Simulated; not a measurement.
# RuIr2: results and run times by method

The system is a crystal of composition RuIr2. A run at the r²SCAN level (6 atoms, 18×18×4 k mesh) took 96 s, on 1 thread of an Intel Xeon 6975P-C (Granite Rapids). Every run below took under five minutes.

Cell: 6 atoms, space group P6_3/mmc, edges of 2.742, 2.742 and 13.158 Å, angles of 90°, 90° and 120°, 14.28 Å³ per atom. Single points with forces, stress, bands on a path, DOS, Bader charges, populations and fields on a grid, computed with an electronic-structure code. Settings: an 18×18×4 k mesh; no spin polarisation. Each run used 1 thread of an Intel Xeon 6975P-C (Granite Rapids).

| Method | Basis | Gap (eV) | Pressure (GPa) | Largest force (eV/Å) | Wall time |
| --- | --- | --- | --- | --- | --- |
| PBE | PAW, 420 eV | none | 0.0 | 0.001 | 67 s |
| r²SCAN | PAW, 500 eV | none | −7.1 | 0.032 | 96 s |

No cost ratio is given, since the runs differ in settings.

The r²SCAN run was launched with `dft run input.yaml --threads 1 --pin off --max-ram 2560MiB --backend cpu --events-out ev --progress --plain --runs-dir out`.

Each time is the wall time of a single run on a shared host, where other jobs can slow it. The times of the program are those of a development build of December 2026. Results belong to these settings; their convergence is not shown here.
